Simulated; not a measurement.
# GaO2: results and run times by method

GaO2 has 3 atoms, and is taken here with a charge of +1 and with spin multiplicity 3, which need not be its ground state. A run at the CCSDT(Q)/cc-pVTZ level (103 basis functions) needed 80 s, on one NVIDIA H100 GPU and 2 threads of an AMD EPYC 7R13 (Zen 3). Every run below took under five minutes.

Neighbour distances: Ga–O 1.86 Å, O–O 1.29 Å. Single points, run with an electronic-structure code. Settings: unrestricted.

| Method | Basis | Energy (hartree) | Correlation energy (hartree) | Wall time | Hardware | Notes |
| --- | --- | --- | --- | --- | --- | --- |
| PBE | cc-pVTZ (103 functions) | −2074.53773 | – | 9.5 s | 1 × NVIDIA H100 + 2 threads, AMD EPYC 7R13 (Zen 3) |  |
| r²SCAN | cc-pVTZ (103 functions) | −2074.88474 | – | 11 s | 1 × NVIDIA H100 + 2 threads, AMD EPYC 7R13 (Zen 3) |  |
| HF | cc-pVTZ (103 functions) | −2072.67205 | – | 9.0 s | 1 thread, AMD EPYC 7R13 (Zen 3) |  |
| B3LYP | cc-pVTZ (103 functions) | −2075.01682 | – | 13 s | 1 × NVIDIA H100 + 2 threads, AMD EPYC 7R13 (Zen 3) |  |
| PBE0 | cc-pVTZ (103 functions) | −2074.55379 | – | 9.5 s | 1 × NVIDIA H100 + 2 threads, AMD EPYC 7R13 (Zen 3) |  |
| ωB97M-V | cc-pVTZ (103 functions) | −2074.82550 | – | 14 s | 1 × NVIDIA H100 + 2 threads, AMD EPYC 7R13 (Zen 3) |  |
| B2PLYP | cc-pVTZ (103 functions) | −2074.46692 | – | 18 s | 1 × NVIDIA H100 + 2 threads, AMD EPYC 7R13 (Zen 3) | 16 frozen orbitals |
| MP2 | cc-pVDZ (55 functions) | −2072.94699 | −0.39186 | 4.5 s | 1 thread, Arm Neoverse V2 | 11 frozen orbitals |
| RPA@PBE | cc-pVTZ (103 functions) | −2073.38481 | −0.76907 | 18 s | 1 × NVIDIA H100 + 2 threads, AMD EPYC 7R13 (Zen 3) | 16 frozen orbitals |
| CCSD(T) | cc-pVTZ (103 functions) | −2073.18077 | −0.50870 | 20 s | 1 × NVIDIA H100 + 2 threads, AMD EPYC 7R13 (Zen 3) | 16 frozen orbitals |
| CCSDT(Q) | cc-pVTZ (103 functions) | −2073.18366 | −0.51159 | 80 s | 1 × NVIDIA H100 + 2 threads, AMD EPYC 7R13 (Zen 3) | 16 frozen orbitals |

No ratio to PBE/cc-pVTZ is drawn for the higher levels, because of different hardware or settings or searches for a lower state. CCSDT(Q)/cc-pVTZ lies 2.89 millihartree below CCSD(T)/cc-pVTZ. A busy host probably lengthened the run of RPA@PBE/cc-pVTZ.

The CCSDT(Q)/cc-pVTZ run was launched with `dft run in.yaml --threads 2 --pin off --events-out ev --progress --plain --max-ram 24576MiB --backend cuda --devices 0, --max-vram 18GiB`.

Each time is the wall time of a single run on a shared host, where other jobs can slow it. Other jobs may have used the GPU too. The times of the program are those of a development build of December 2026. Unless noted, its times include a search for a lower state from other starts. The results hold for the settings shown, and need not be converged.
